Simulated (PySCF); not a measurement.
# What BP86 and TPSS cost for PrH4S4

PrH4S4 has 9 atoms, and is taken here as neutral and with spin multiplicity 1. A run at the TPSS level (122 basis functions) needed 11 s in PySCF, on 2 threads of an Intel Xeon 6975P-C (Granite Rapids), building on an earlier run. Every run below took under a minute.

Neighbour distances: Pr–S 2.58 Å, Pr–H 2.92 Å, S–H 1.36 Å. Single points with forces, run with PySCF 2.14.0. Settings: Pr lcecp-2-SVP with ECP47, S def2-SVP, H def2-SVP (122 functions); density fitting; one f electron in the core, outside the multiplicity; started from an earlier run. Each one ran with 2 threads of an Intel Xeon 6975P-C (Granite Rapids).

| Method | Energy (hartree) | HOMO–LUMO gap (eV) | Wall time |
| --- | --- | --- | --- |
| BP86 | −1634.38944 | 3.30 | 8.8 s |
| TPSS | −1634.24773 | 3.46 | 11 s |

No ratio is drawn from the two times, because of a start from an earlier run.

The TPSS run was launched with `OMP_NUM_THREADS=2 python run.py`.

Each time is the wall time of a single run on a shared host, where other jobs can slow it. The results hold for the settings shown, and need not be converged.
